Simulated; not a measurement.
# What HF and r²SCAN cost for GeP2F2

GeP2F2 has 5 atoms, and is taken here as neutral and with spin multiplicity 1. A run at the r²SCAN-D4/def2-SVP level (96 basis functions) took 9.1 s, on 1 thread of an AMD EPYC (Zen 3). Every run below took under ten seconds.

Neighbour distances: Ge–F 1.83 to 1.84 Å, P–P 1.92 Å. No bond of normal length joins GeF2 and P2, which come within 2.84 Å. Single points, run with an electronic-structure code. Hardware for each run: 1 thread of an AMD EPYC (Zen 3).
- r²SCAN-D4 (def2-SVP, 96 functions; no search from other starts): 9.1 s; energy −2958.67570 hartree
- HF (STO-3G, 46 functions): 3.3 s; energy −2921.56418 hartree

No ratio is drawn from the two times, since the runs differ in settings. A busy host probably lengthened the run of HF/STO-3G.

The r²SCAN-D4/def2-SVP run was launched with `dft run input.yaml --threads 1 --pin off --max-ram 2610MiB --events-out events.jsonl --progress --plain --runs-dir runs`.

Times are wall-clock times, each measured once on a shared host, where other jobs can slow it. The times of the program are those of a development build of December 2026. Unless noted, its times include a search for a lower state from other starts. Results belong to these settings; their convergence is not shown here.
